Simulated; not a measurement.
# C5H10S: results and run times by method

C5H10S (SMILES CC1CCCS1) has 16 atoms, and is taken here as neutral and with spin multiplicity 1. A run at the CCSD(T)/def2-TZVPP level (337 basis functions) took 6.0 s, on one NVIDIA H100 GPU and 2 threads of an AMD EPYC 7R13 (Zen 3). Every run below took under ten seconds.

Neighbour distances: C–S 1.82 to 1.83 Å, C–C 1.51 to 1.52 Å, C–H 1.09 to 1.10 Å. Single points, run with an electronic-structure code. Each run used one NVIDIA H100 GPU and 2 threads of an AMD EPYC 7R13 (Zen 3).

| Method | Basis | Energy (hartree) | Correlation energy (hartree) | HOMO–LUMO gap (eV) | Dipole (D) | Wall time | Notes |
| --- | --- | --- | --- | --- | --- | --- | --- |
| LDA | def2-TZVPP (337 functions) | −591.61079 | – | 4.69 | – | 2.3 s |  |
| revPBE-D4 | def2-TZVPP (337 functions) | −594.74765 | – | 4.86 | – | 2.4 s |  |
| B97M-V | def2-TZVPP (337 functions) | −594.74429 | – | 5.40 | – | 3.0 s |  |
| r²SCAN-D4 | def2-TZVPP (337 functions) | −594.69015 | – | 5.34 | 2.06 | 3.4 s | also forces |
| HSE06-D4 | def2-TZVPP (337 functions) | −594.44986 | – | 6.22 | – | 2.8 s |  |
| PBE0-D4 | def2-TZVPP (337 functions) | −594.47057 | – | 7.00 | – | 1.8 s |  |
| r²SCAN0-D4 | def2-TZVPP (337 functions) | −594.67350 | – | 7.36 | – | 2.6 s |  |
| B2PLYP | def2-TZVPP (337 functions) | −594.51887 | – | – | – | 2.8 s | 10 frozen orbitals |
| MP2 | def2-QZVPP (655 functions) | −593.91056 | −1.10950 | – | – | 4.5 s | 10 frozen orbitals |
| RPA@PBE | def2-TZVPP (337 functions) | −594.45562 | −1.73465 | – | – | 3.1 s | 10 frozen orbitals |
| CCSD(T) | def2-TZVPP (337 functions) | −593.92950 | −1.14861 | – | – | 6.0 s | 10 frozen orbitals |

No ratio to LDA/def2-TZVPP is drawn for the higher levels, because of different settings or a GPU on a shared host.

The CCSD(T)/def2-TZVPP run was launched with `dft run in.yaml --threads 2 --pin off --events-out ev --progress --plain --max-ram 22528MiB --backend cuda --devices 0, --max-vram 18GiB`.

Each time is the wall time of a single run on a shared host, where other jobs can slow it. Other jobs may have used the GPU too. The program was a development build of December 2026, and later builds may differ in speed. Unless noted, its times include a search for a lower state from other starts. Results belong to these settings; their convergence is not shown here.
